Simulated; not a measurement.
# C4H2Be at 3 levels of theory: results, times and hardware

C4H2Be has 7 atoms, and is taken here as neutral and with spin multiplicity 3, which need not be its ground state. A run at the PBE0-D4/def2-TZVP level (155 basis functions) finished in 20 s, on 4 threads of an Arm Neoverse V2.

Neighbour distances: C–C 1.23 Å, Be–C 1.63 Å, C–H 1.08 Å. Single points, computed with an electronic-structure code. Settings: def2-TZVP (155 functions); unrestricted; no search from other starts. Each run used 4 threads of an Arm Neoverse V2.

| Method | Energy (hartree) | Wall time | Notes |
| --- | --- | --- | --- |
| PBE-D4 | −167.92796 | 11 s | started from an earlier run |
| r²SCAN-D4 | −168.05627 | 18 s | started from an earlier run |
| PBE0-D4 | −167.93431 | 20 s |  |

No ratio to PBE-D4 is drawn for r²SCAN-D4 or PBE0-D4, because of different settings or a start from an earlier run.

The PBE0-D4 run was launched with `dft run in.yaml --threads 4 --pin off --events-out ev --progress --plain --max-ram 3916MiB`.

Times are wall-clock times, each measured once on a host shared with other jobs, which makes it rough. The times of the program are those of a development build of December 2026. Results belong to these settings; their convergence is not shown here.
